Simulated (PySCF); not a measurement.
# Timings for C7H7N: CAM-B3LYP and PBE0

C7H7N (SMILES C=CC1C2C(C#N)C12) has 15 atoms, and is taken here as neutral and with spin multiplicity 1. An NMR calculation at the PBE0/pcSseg-1 level (171 basis functions) took 36 s in PySCF, on 1 thread of an Arm Neoverse N1. Every run below took under a minute.

Neighbour distances: C–N 1.16 Å, C–C 1.34 to 1.50 Å, C–H 1.09 to 1.10 Å. NMR calculations, run with PySCF 2.14.0 (with in-house routines). Settings: pcSseg-1 (171 functions); density fitting. Each one ran with 1 thread of an Arm Neoverse N1.
- CAM-B3LYP: 46 s; mean C shielding 113.5 ppm, mean H shielding 27.83 ppm, HOMO–LUMO gap 9.70 eV
- PBE0 (continuum solvent, tetrahydrofuran): 36 s; mean C shielding 115.3 ppm, mean H shielding 27.50 ppm, HOMO–LUMO gap 7.22 eV

No cost ratio is given, since the runs differ in settings.

Each time is the wall time of a single run on a host shared with other jobs, which makes it rough. Results belong to these settings; their convergence is not shown here.
